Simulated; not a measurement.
# Ga4AsP3 at 4 levels of theory: results, times and hardware

The system is a periodic cell of composition Ga4AsP3. A run at the HSE06 level (16 atoms, 4×4×4 k mesh) finished in 11 min, on 8 threads of an Intel Xeon Platinum 8488C (Sapphire Rapids).

Cell: 16 atoms, space group P1, edges of 6.725, 6.726 and 7.769 Å, angles of 90°, 106.8° and 99.6°, 20.71 Å³ per atom. Single points with forces and stress, run with an electronic-structure code. Settings: a 4×4×4 k mesh; no spin polarisation.

| Method | Basis | Gap (eV) | Pressure (GPa) | Largest force (eV/Å) | Wall time | Hardware | Notes |
| --- | --- | --- | --- | --- | --- | --- | --- |
| PBEsol | PAW (an earlier set), 420 eV | 1.39 | 0.0 | 0.001 | 67 s | 8 threads, Arm Neoverse N1 | also bands on a path |
| r²SCAN | PAW (an earlier set), 500 eV | 1.81 | 0.5 | 0.037 | 44 s | 8 threads, Arm Neoverse V1 |  |
| HSE06 | PAW (an earlier set), 420 eV | 2.17 | 1.2 | 0.028 | 11 min | 8 threads, Intel Xeon Platinum 8488C (Sapphire Rapids) | also bands on a path |

No ratio to PBEsol is drawn for r²SCAN or HSE06, since the runs differ in hardware and settings. From PBEsol to HSE06 the gap goes from 1.39 to 2.17 eV.

Starting cell: 16 atoms, space group P1, edges of 6.738, 6.738 and 7.780 Å, angles of 90°, 106.8° and 99.6°, 20.81 Å³ per atom. Relaxations of cell and atoms, computed with an electronic-structure code. Settings: a 4×4×4 k mesh; no spin polarisation.

| Method | Basis | Relaxed volume (Å³/atom) | Gap (eV) | Wall time | Hardware |
| --- | --- | --- | --- | --- | --- |
| PBE | PAW (an earlier set), 420 eV | 21.52 | 1.20 | 2.6 min | 8 threads, Arm Neoverse N1 |
| r²SCAN | PAW (an earlier set), 500 eV | 20.84 | 1.83 | 2.7 min | 8 threads, Intel Xeon Platinum 8488C (Sapphire Rapids) |

No cost ratio is given, since the runs differ in hardware and settings.

The HSE06 run was launched with `dft run input.yaml --threads 8 --pin off --max-ram 24576MiB --backend cpu --events-out ev --progress --plain --runs-dir out`.

Each time is the wall time of a single run on a shared host, where other jobs can slow it. The times of the program are those of a development build of December 2026. Gaps are read on the k mesh, which can miss the band edges. Results belong to these settings; their convergence is not shown here.
